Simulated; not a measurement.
How long does CCSD(T) take for CH2GeOSn?

CH2GeOSn (SMILES [O]1[CH]2[GeH]=[Sn]12) has 6 atoms, and is taken here as neutral and with spin multiplicity 1. A run at the CCSD(T)/def2-SVP level (96 basis functions) needed 20 s, on 1 thread of an Arm Neoverse V1.

Neighbour distances include: Sn–Ge 2.64 Å, Sn–O 2.19 Å, Sn–C 2.51 Å, Ge–C 1.95 Å. Single points, run with an electronic-structure code. Settings: core potential. Hardware for each run: 1 thread of an Arm Neoverse V1.

Method   Basis                       Energy (hartree)  Correlation energy (hartree)  Wall time  Notes
MP2      def2-TZVPP (188 functions)  −2403.56174       −0.95366                      13 s       15 frozen orbitals
CCSD(T)  def2-SVP (96 functions)     −2402.87738       −0.68006                      20 s       15 frozen orbitals

No ratio is drawn from the two times, since the runs differ in settings.

Another geometry was used too. Neighbour distances include: Sn–Ge 2.63 Å, Sn–O 2.10 Å, Sn–C 2.44 Å, Ge–C 1.93 Å. Single point, computed with an electronic-structure code. Settings: def2-SVP (96 functions); no search from other starts; core potential. r²SCAN-D4 took 3.3 s on 1 thread of an Arm Neoverse V1. Result: energy −2405.47114 hartree.

The CCSD(T)/def2-SVP run was launched with:
    dft run input.yaml --threads 1 --pin off --max-ram 2610MiB --events-out events.jsonl --progress --plain --runs-dir runs

Each time is the wall time of a single run on a shared host, where other jobs can slow it. The times of the program are those of a development build of December 2026. Unless noted, its times include a search for a lower state from other starts. The results hold for the settings shown, and need not be converged.
